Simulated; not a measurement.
CH6GeOSi: results and run times by method

CH6GeOSi (SMILES [CH2]1O[SiH2][GeH2]1) has 10 atoms, and is taken here as neutral and with spin multiplicity 1. A run at the CCSD(T)/def2-TZVPP level (236 basis functions) took 2.5 min, on 4 threads of an Arm Neoverse V1.

Neighbour distances include: Ge–Si 2.37 Å, Ge–C 2.01 Å, Si–O 1.67 Å, C–O 1.44 Å. Single points, run with an electronic-structure code. Each run used 4 threads of an Arm Neoverse V1.

Method     Basis                       Energy (hartree)  Correlation energy (hartree)  HOMO–LUMO gap (eV)  Dipole (D)  Wall time  Notes
LDA        def2-TZVPP (236 functions)  −2478.23909       –                             5.13                –           1.2 s
revPBE-D4  def2-TZVPP (236 functions)  −2483.25328       –                             5.30                –           2.1 s
B97M-V     def2-TZVPP (236 functions)  −2483.00666       –                             5.76                –           9.5 s
r²SCAN-D4  def2-TZVPP (236 functions)  −2483.39397       –                             5.83                1.07        4.9 s      also forces
HSE06-D4   def2-TZVPP (236 functions)  −2482.96939       –                             6.43                –           3.7 s
PBE0-D4    def2-TZVPP (236 functions)  −2482.98197       –                             7.20                –           3.1 s
ωB97X-V    def2-TZVPP (236 functions)  −2483.21854       –                             11.45               –           8.5 s
PBE-QIDH   def2-TZVPP (236 functions)  −2482.54693       –                             –                   –           6.0 s      16 frozen orbitals
MP2        def2-QZVPP (453 functions)  −2481.72213       −1.08786                      –                   –           25 s       16 frozen orbitals
RPA@PBE    def2-TZVPP (236 functions)  −2481.79984       −1.29095                      –                   –           4.8 s      16 frozen orbitals
CCSD(T)    def2-TZVPP (236 functions)  −2481.42889       −0.85105                      –                   –           2.5 min    16 frozen orbitals

At the same numerical settings on the same kind of machine, PBE-QIDH/def2-TZVPP took about 4.8 times as long as LDA/def2-TZVPP, RPA@PBE/def2-TZVPP about 3.8 times and CCSD(T)/def2-TZVPP about 120 times. No ratio to LDA/def2-TZVPP is drawn for r²SCAN-D4/def2-TZVPP or MP2/def2-QZVPP, since the runs differ in settings.

The CCSD(T)/def2-TZVPP run was launched with:
    dft run in.yaml --threads 4 --pin off --events-out ev --progress --plain --max-ram 10444MiB

Times are wall-clock times, each measured once on a host shared with other jobs, which makes it rough. The times of the program are those of a development build of December 2026. Unless noted, its times include a search for a lower state from other starts. Results belong to these settings; their convergence is not shown here.
